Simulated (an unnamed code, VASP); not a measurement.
# What PBE cost for LaZn5

The system is a crystal of composition LaZn5.

Starting cell: 6 atoms, space group P6/mmm, edges of 5.465, 5.465 and 4.257 Å, angles of 90°, 90° and 120°, 18.36 Å³ per atom. Relaxations of cell and atoms, computed with the unnamed code. Settings: no spin polarisation.

| Method | Basis | k mesh | Relaxed volume (Å³/atom) | Gap (eV) | Wall time | Hardware | Notes |
| --- | --- | --- | --- | --- | --- | --- | --- |
| PBE | PAW, 420 eV | 12×12×10 | 18.44 | none | 2.2 min | 1 thread, Intel Xeon at 2.5 GHz (Skylake/Cascade Lake) |  |
| PBEsol | PAW, 420 eV | 12×12×12 | 17.40 | none | 4.0 min | 1 thread, Arm Neoverse V2 | also fields on a grid |
| r²SCAN | PAW, 500 eV | 9×9×8 | 17.84 | none | 94 s | 2 threads, Arm Neoverse V2 |  |

No ratio to PBE is drawn for r²SCAN, since the runs differ in hardware and settings.

Another cell: 6 atoms, space group P6/mmm, edges of 5.479, 5.479 and 4.350 Å, angles of 90°, 90° and 60°, 18.85 Å³ per atom. Single point with forces and stress, run with VASP 6.6.1. Settings: plane waves to 400 eV with PAW (La, Zn); a 2×2×3 k mesh; no spin polarisation; HSE06 with 1 MPI rank on an Intel Xeon. Result: no gap, pressure −2.2 GPa.

Each step of the HSE06 run was launched with `mpirun -np 1 vasp_std > vasp.out`.

Each time is the wall time of a single run on a host shared with other jobs, which makes it rough. The times of the unnamed code are those of a development build of December 2026. The 2×2×3 mesh is coarse, and a denser one would cost more. Results belong to these settings; their convergence is not shown here.
